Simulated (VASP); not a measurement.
# Li: results and run times by method

The system is a periodic cell of composition Li. A run at the r²SCAN level (1 atom, 1×1×1 k mesh) finished in 50 min in VASP, with 1 MPI rank on an Intel Xeon.

Cell: 1 atom, edges of 15.000, 15.500 and 16.000 Å, angles of 90°. Single points with populations, run with VASP 6.6.1. Settings: a 1×1×1 k mesh; spin-polarised; symmetry off. Each run used 1 MPI rank on an Intel Xeon.

| Method | Basis | Gap (eV) | Net moment (μB) | Wall time | Notes |
| --- | --- | --- | --- | --- | --- |
| PBE | PAW (Li_sv), 650 eV | 1.88 | 1.00 | 13 min |  |
| PBEsol | PAW (Li_sv), 650 eV | 1.86 | 1.00 | 18 min | also fields on a grid |
| r²SCAN | PAW (Li_sv), 720 eV | 1.51 | 1.00 | 50 min |  |

No ratio to PBE is drawn for r²SCAN, since the runs differ in settings. The time of r²SCAN includes a first step with PBE, which took 14 min.

Each step of the r²SCAN run was launched with `mpirun -np 1 vasp_gam > vasp.out`.

Times are wall-clock times, each measured once on a host shared with other jobs, which makes it rough. Gaps lie between the cell's highest filled and lowest empty level on the k mesh. The results hold for the settings shown, and need not be converged.
